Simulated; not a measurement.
# The cost of calculations on BeWRu2

The system is a crystal of composition BeWRu2. A relaxation of cell and atoms at the r²SCAN level (4 atoms, 14×14×14 k mesh) finished in 94 s, on 1 thread of an Arm Neoverse V2. Every run below took under five minutes.

Starting cell: 4 atoms, space group Fm-3m, edges of 4.226 Å, angles of 60°, 13.34 Å³ per atom. Relaxations of cell and atoms, run with an electronic-structure code. Settings: a 14×14×14 k mesh; no spin polarisation.

| Method | Basis | Relaxed volume (Å³/atom) | Gap (eV) | Wall time | Hardware |
| --- | --- | --- | --- | --- | --- |
| PBE | PAW, 420 eV | 13.33 | none | 34 s | 1 thread, Arm Neoverse V1 |
| r²SCAN | PAW, 500 eV | 13.12 | none | 94 s | 1 thread, Arm Neoverse V2 |

No cost ratio is given, since the runs differ in hardware and settings.

The r²SCAN run was launched with `dft run input.yaml --threads 1 --pin off --max-ram 2560MiB --backend cpu --events-out ev --progress --plain --runs-dir out`.

Times are wall-clock times, each measured once on a shared host, where other jobs can slow it. The times of the program are those of a development build of December 2026. The results hold for the settings shown, and need not be converged.
